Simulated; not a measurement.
# GeSiHSF: results and run times by method

GeSiHSF has 5 atoms, and is taken here as neutral and with spin multiplicity 1. A run at the r²SCAN-D4/def2-SVP level (87 basis functions) took 1.3 s, on 2 threads of an Arm Neoverse V2. Every run below took under ten seconds.

Neighbour distances include: Ge–S 2.09 Å, Ge–Si 2.83 Å, Si–S 2.43 Å, Si–F 1.67 Å. Single points, computed with an electronic-structure code. Each one ran with 2 threads of an Arm Neoverse V2.
- r²SCAN-D4 (def2-SVP, 87 functions; no search from other starts): 1.3 s; energy −2864.53606 hartree
- HF (STO-3G, 42 functions): 0.18 s; energy −2829.10257 hartree

No cost ratio is given, since the runs differ in settings.

The r²SCAN-D4/def2-SVP run was launched with `dft run input.yaml --threads 2 --pin off --max-ram 4350MiB --events-out events.jsonl --progress --plain --runs-dir runs`.

Each time is the wall time of a single run on a host shared with other jobs, which makes it rough. The program was a development build of December 2026, and later builds may differ in speed. Unless noted, its times include a search for a lower state from other starts. Results belong to these settings; their convergence is not shown here.
